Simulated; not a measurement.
# How long does r²SCAN take for CCl2F3Si?

CCl2F3Si has 7 atoms, and is taken here with a charge of +1 and with spin multiplicity 1. A run at the r²SCAN-D4/def2-SVP level (110 basis functions) finished in 2.5 s, on 2 threads of an Intel Xeon Platinum 8259CL (Cascade Lake).

Neighbour distances: C–Cl 1.65 Å, Si–F 1.60 to 1.65 Å, C–F 1.30 Å. No bond of normal length joins CCl2F and SiF2, which come within 2.33 Å. Single points, run with an electronic-structure code. Each run used 2 threads of an Intel Xeon Platinum 8259CL (Cascade Lake).

| Method | Basis | Energy (hartree) | HOMO–LUMO gap (eV) | Wall time | Notes |
| --- | --- | --- | --- | --- | --- |
| r²SCAN-D4 | def2-SVP (110 functions) | −1546.37622 | 1.44 | 2.5 s | no search from other starts |
| HF | STO-3G (47 functions) | −1525.96824 | – | 0.44 s |  |

No cost ratio is given, since the runs differ in settings.

The r²SCAN-D4/def2-SVP run was launched with `dft run input.yaml --threads 2 --pin off --max-ram 4350MiB --events-out events.jsonl --progress --plain --runs-dir runs`.

Times are wall-clock times, each measured once on a shared host, where other jobs can slow it. The program was a development build of December 2026, and later builds may differ in speed. Unless noted, its times include a search for a lower state from other starts. The results hold for the settings shown, and need not be converged.
